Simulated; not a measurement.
# How long does r²SCAN take for CH5CaSi?

CH5CaSi has 8 atoms, and is taken here with a charge of −1 and with spin multiplicity 1. A run at the r²SCAN-D4/def2-SVPD level (111 basis functions) finished in 3.9 s, on 2 threads of an Intel Xeon at 2.5 GHz (Skylake/Cascade Lake). Every run below took under ten seconds.

Neighbour distances: Ca–Si 2.73 Å, Si–C 1.91 Å, C–H 1.09 Å. No bond of normal length joins CH3CaSi, H and H, which come within 2.42 Å. Single points, computed with an electronic-structure code. Each run used 2 threads of an Intel Xeon at 2.5 GHz (Skylake/Cascade Lake).
- r²SCAN-D4 (def2-SVPD, 111 functions; no search from other starts): 3.9 s; energy −1007.74710 hartree
- HF (STO-3G, 32 functions): 0.84 s; energy −995.42341 hartree

No ratio is drawn from the two times, since the runs differ in settings.

The r²SCAN-D4/def2-SVPD run was launched with `dft run input.yaml --threads 2 --pin off --max-ram 4350MiB --events-out events.jsonl --progress --plain --runs-dir runs`.

Times are wall-clock times, each measured once on a shared host, where other jobs can slow it. The times of the program are those of a development build of December 2026. Unless noted, its times include a search for a lower state from other starts. Results belong to these settings; their convergence is not shown here.
